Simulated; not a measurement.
# The cost of calculations on Be32CuSe32

The system is a supercell of composition Be32CuSe32 with a charge of +1 per cell. A run at the HSE06 level (65 atoms, 1×1×1 shifted k mesh) needed 19 s, on one NVIDIA GB200 GPU and 8 threads of an Arm Neoverse V2.

Cell: 65 atoms, edges of 10.258 Å, angles of 90°, 16.60 Å³ per atom. Single point with forces, populations and analysis of states, run with an electronic-structure code. Settings: plane waves to 420 eV with PAW; a 1×1×1 shifted k mesh; no spin polarisation; symmetry off. HSE06 took 19 s on one NVIDIA GB200 GPU and 8 threads of an Arm Neoverse V2. Result: gap 3.86 eV, largest force 0.113 eV/Å.

Starting cell: 65 atoms, edges of 10.258 Å, angles of 90°, 16.60 Å³ per atom. Its atoms' positions may differ from those above. Relaxation of the atoms, computed with an electronic-structure code. Further output: populations. Settings: plane waves to 420 eV with PAW; a 1×1×1 shifted k mesh; no spin polarisation; symmetry off. PBEsol took 4.6 s on one NVIDIA GB200 GPU and 8 threads of an Arm Neoverse V2. Result: gap 2.73 eV.

The HSE06 run was launched with `dft run in.yaml --threads 8 --pin off --max-ram 118750MiB --runs-dir r --events-out ev --progress --plain --backend cuda --devices 0, --max-vram 170GiB`.

Times are wall-clock times, each measured once on a shared host, where other jobs can slow it. Other jobs may have used the GPU too. The program was a development build of December 2026, and later builds may differ in speed. Gaps lie between the cell's highest filled and lowest empty level on the k mesh. The results hold for the settings shown, and need not be converged.
